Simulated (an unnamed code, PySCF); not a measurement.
# What r²SCAN and CCSD(T) cost for C5H7N

C5H7N (SMILES CC1(C#N)CC1) has 13 atoms, and is taken here as neutral and with spin multiplicity 1. A run at the CCSD(T)/def2-SVP level (119 basis functions) needed 17 s in the unnamed code, on 2 threads of an Arm Neoverse V2.

Neighbour distances: C–N 1.16 Å, C–C 1.44 to 1.52 Å, C–H 1.09 to 1.10 Å. Single points, run with the unnamed code. Hardware for each run: 2 threads of an Arm Neoverse V2.

| Method | Basis | Energy (hartree) | Correlation energy (hartree) | Wall time | Notes |
| --- | --- | --- | --- | --- | --- |
| MP2 | def2-TZVPP (284 functions) | −248.93268 | −1.01404 | 7.8 s | 6 frozen orbitals |
| CCSD(T) | def2-SVP (119 functions) | −248.56053 | −0.91639 | 17 s | 6 frozen orbitals |

No cost ratio is given, since the runs differ in settings.

Another geometry was used too. Neighbour distances: C–N 1.15 Å, C–C 1.42 to 1.51 Å, C–H 1.08 to 1.09 Å. NMR calculation, run with PySCF 2.14.0 (with in-house routines). Settings: pcSseg-1 (137 functions); density fitting; PBE0. Result: mean C shielding 148.5 ppm, mean H shielding 30.63 ppm, HOMO–LUMO gap 9.33 eV.

Neighbour distances: C–N 1.15 Å, C–C 1.42 to 1.51 Å, C–H 1.08 to 1.09 Å. Single point, run with the unnamed code. Settings: def2-SVP (119 functions); no search from other starts. r²SCAN-D4 took 2.2 s on 2 threads of an Arm Neoverse V2. Result: energy −249.11611 hartree, HOMO–LUMO gap 7.53 eV.

The CCSD(T)/def2-SVP run was launched with `dft run input.yaml --threads 2 --pin off --max-ram 5220MiB --events-out events.jsonl --progress --plain --runs-dir runs`.

Times are wall-clock times, each measured once on a shared host, where other jobs can slow it. The times of the unnamed code are those of a development build of December 2026. Unless noted, its times include a search for a lower state from other starts. Results belong to these settings; their convergence is not shown here.
